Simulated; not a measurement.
# CH5AlCl at 2 levels of theory: results, times and hardware

CH5AlCl has 8 atoms, and is taken here as neutral and with spin multiplicity 2. A geometry optimisation at the B3LYP-D4/def2-SVP level (75 basis functions) needed 5.6 s, on 2 threads of an AMD EPYC 9R45 (Zen 5). Every run below took under a minute.

Neighbour distances at the start: Al–Cl 2.14 Å, Al–C 1.98 Å, C–H 1.10 Å, H–H 0.72 Å. No bond of normal length joins CH3AlCl and H2, which come within 2.77 Å. Geometry optimisation, run with an electronic-structure code. Settings: def2-SVP (75 functions); unrestricted. B3LYP-D4 took 5.6 s on 2 threads of an AMD EPYC 9R45 (Zen 5). Result: energy −743.54009 hartree, dipole 1.87 D.

Neighbour distances at the start: Al–Cl 2.14 Å, Al–C 1.98 Å, C–H 1.10 Å, H–H 0.71 Å. No bond of normal length joins CH3AlCl and H2, which come within 2.77 Å. Geometry optimisation, run with an electronic-structure code. Settings: 6-31G* (63 functions); unrestricted. PBE0-D4 took 49 s on 1 thread of an Arm Neoverse V2. Result: energy −743.39521 hartree, dipole 2.39 D.

The B3LYP-D4/def2-SVP run was launched with `dft run input.yaml --threads 2 --pin off --max-ram 3072MiB --backend cpu --events-out ev --progress --plain --runs-dir out`.

Each time is the wall time of a single run on a host shared with other jobs, which makes it rough. The program was a development build of December 2026, and later builds may differ in speed. Unless noted, its times include a search for a lower state from other starts. The results hold for the settings shown, and need not be converged.
